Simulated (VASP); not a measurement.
# Mg2Rh at 2 levels of theory: results, times and hardware

The system is a crystal of composition Mg2Rh. A relaxation of cell and atoms at the r²SCAN level (3 atoms, 6×6×6 k mesh) took 3.3 min in VASP, with 1 MPI rank on an Intel Xeon. Every run below took under five minutes.

Starting cell: 3 atoms, space group Fm-3m, edges of 4.335 Å, angles of 60°, 19.20 Å³ per atom. Relaxations of cell and atoms, computed with VASP 6.6.1. Settings: no spin polarisation. Each run used 1 MPI rank on an Intel Xeon.
- PBE (plane waves to 600 eV with PAW (Mg, Rh_pv); 12×12×12 mesh): 80 s; relaxed volume 19.94 Å³/atom, no gap
- r²SCAN (plane waves to 660 eV with PAW (Mg, Rh_pv); 6×6×6 mesh): 3.3 min; relaxed volume 19.38 Å³/atom, no gap

No ratio is drawn from the two times, since the runs differ in settings. The time of r²SCAN includes a first relaxation with PBE, which took 35 s.

Each step of the r²SCAN run was launched with `mpirun -np 1 vasp_std > vasp.out`.

Times are wall-clock times, each measured once on a shared host, where other jobs can slow it. The results hold for the settings shown, and need not be converged.
